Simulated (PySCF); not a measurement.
# Timings for CH5GeNOS: ωB97X and PBE0

CH5GeNOS (SMILES N[C](=O)[GeH2][SH]) has 10 atoms, and is taken here as neutral and with spin multiplicity 1. A TDDFT calculation at the PBE0/def2-SVPD level (168 basis functions) finished in 18 s in PySCF, on 1 thread of an Arm Neoverse V1. Every run below took under a minute.

Neighbour distances include: Ge–S 2.21 Å, Ge–C 2.02 Å, C–O 1.21 Å, C–N 1.34 Å. TDDFT calculations with polarisability, run with PySCF 2.14.0 (with in-house routines). Settings: def2-SVPD (168 functions); density fitting. Hardware for each run: 1 thread of an Arm Neoverse V1.
- PBE0 (6 singlets and 2 triplets): 18 s; lowest singlet excitation 4.70 eV, HOMO–LUMO gap 6.29 eV
- ωB97X (3 singlets and 2 triplets; Tamm–Dancoff): 17 s; lowest singlet excitation 4.95 eV, HOMO–LUMO gap 10.68 eV

No cost ratio is given, since the runs differ in settings.

Times are wall-clock times, each measured once on a host shared with other jobs, which makes it rough. Results belong to these settings; their convergence is not shown here.
